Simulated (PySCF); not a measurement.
# What PBE0 and B3LYP cost for C5H13O2P

C5H13O2P (SMILES COCCPCOC) has 21 atoms, and is taken here as neutral and with spin multiplicity 1. An NMR calculation at the B3LYP/pcSseg-1 level (208 basis functions) finished in 35 s in PySCF, on 1 thread of an Intel Xeon Platinum 8488C (Sapphire Rapids).

Neighbour distances include: C–P 1.87 to 1.89 Å, C–O 1.39 to 1.40 Å, C–C 1.51 Å, P–H 1.43 Å. NMR calculations, run with PySCF 2.14.0 (with in-house routines). Settings: pcSseg-1 (208 functions); density fitting. Each one ran with 1 thread of an Intel Xeon Platinum 8488C (Sapphire Rapids).

| Method | Mean C shielding (ppm) | Mean H shielding (ppm) | HOMO–LUMO gap (eV) | Wall time | Notes |
| --- | --- | --- | --- | --- | --- |
| B3LYP | 120.7 | 28.23 | 6.92 | 35 s |  |
| PBE0 | 127.7 | 27.99 | 7.57 | 37 s | continuum solvent, water |

No cost ratio is given, since the runs differ in settings.

Each time is the wall time of a single run on a host shared with other jobs, which makes it rough. The results hold for the settings shown, and need not be converged.
